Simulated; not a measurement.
# CHF2SSi: results and run times by method

CHF2SSi (SMILES F[Si](F)=C[S-]) has 6 atoms, and is taken here with a charge of −1 and with spin multiplicity 1. A run at the CCSD(T)/def2-SVPD level (125 basis functions) took 23 s, on 2 threads of an Arm Neoverse V2. Every run below took under a minute.

Neighbour distances: Si–F 1.72 to 1.73 Å, C–S 1.69 Å, Si–C 1.91 Å, C–H 1.12 Å. Single points, run with an electronic-structure code. Each one ran with 2 threads of an Arm Neoverse V2.
- PBE0 (def2-TZVPD, 215 functions; also forces): 7.5 s; energy −925.83887 hartree, HOMO–LUMO gap 2.80 eV
- MP2 (def2-TZVPPD, 233 functions; 13 frozen orbitals): 6.9 s; energy −924.97734 hartree, correlation energy −0.95916 hartree
- CCSD(T) (def2-SVPD, 125 functions; 13 frozen orbitals): 23 s; energy −924.32884 hartree, correlation energy −0.82933 hartree

No ratio to PBE0/def2-TZVPD is drawn for MP2/def2-TZVPPD or CCSD(T)/def2-SVPD, since the runs differ in settings.

Another geometry was used too. Neighbour distances: Si–F 1.64 to 1.66 Å, C–S 1.69 Å, Si–C 1.81 Å, C–H 1.10 Å. Single point, run with an electronic-structure code. Settings: def2-SVPD (125 functions); no search from other starts. r²SCAN-D4 took 2.6 s on 2 threads of an Arm Neoverse V2. Result: energy −925.66802 hartree, HOMO–LUMO gap 1.48 eV.

The CCSD(T)/def2-SVPD run was launched with `dft run input.yaml --threads 2 --pin off --max-ram 4350MiB --events-out events.jsonl --progress --plain --runs-dir runs`.

Times are wall-clock times, each measured once on a shared host, where other jobs can slow it. The program was a development build of December 2026, and later builds may differ in speed. Unless noted, its times include a search for a lower state from other starts. The results hold for the settings shown, and need not be converged.
